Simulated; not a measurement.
# How long does B3LYP take for ZrNH2ClF2?

ZrNH2ClF2 has 7 atoms, and is taken here as neutral and with spin multiplicity 1. A geometry optimisation at the B3LYP-D4/def2-SVP level (101 basis functions) needed 23 s, on 2 threads of an Arm Neoverse V2.

Neighbour distances at the start: Zr–Cl 2.52 Å, Zr–F 1.98 Å, Zr–N 2.21 Å, N–H 1.06 Å. Geometry optimisations, computed with an electronic-structure code. Settings: def2-SVP (101 functions); core potential.
- LDA: 15 s on 2 threads of an Arm Neoverse V2; energy −759.53221 hartree, dipole 2.93 D
- PBE: 16 s on 2 threads of an Intel Xeon Platinum 8488C (Sapphire Rapids); energy −762.42278 hartree, dipole 2.95 D
- HF: 48 s on 1 thread of an Arm Neoverse V1; energy −760.46882 hartree, dipole 3.15 D

No ratio to PBE is drawn for LDA or HF, since the runs differ in hardware.

Neighbour distances at the start: Zr–Cl 2.52 Å, Zr–F 1.98 Å, Zr–N 2.21 Å, N–H 1.06 Å. Geometry optimisation, computed with an electronic-structure code. Settings: def2-SVP (101 functions); core potential. B3LYP-D4 took 23 s on 2 threads of an Arm Neoverse V2. Result: energy −762.88747 hartree, dipole 2.96 D.

The B3LYP-D4 run was launched with `dft run input.yaml --threads 2 --pin off --max-ram 3072MiB --backend cpu --events-out ev --progress --plain --runs-dir out`.

Times are wall-clock times, each measured once on a shared host, where other jobs can slow it. The program was a development build of December 2026, and later builds may differ in speed. Unless noted, its times include a search for a lower state from other starts. Results belong to these settings; their convergence is not shown here.
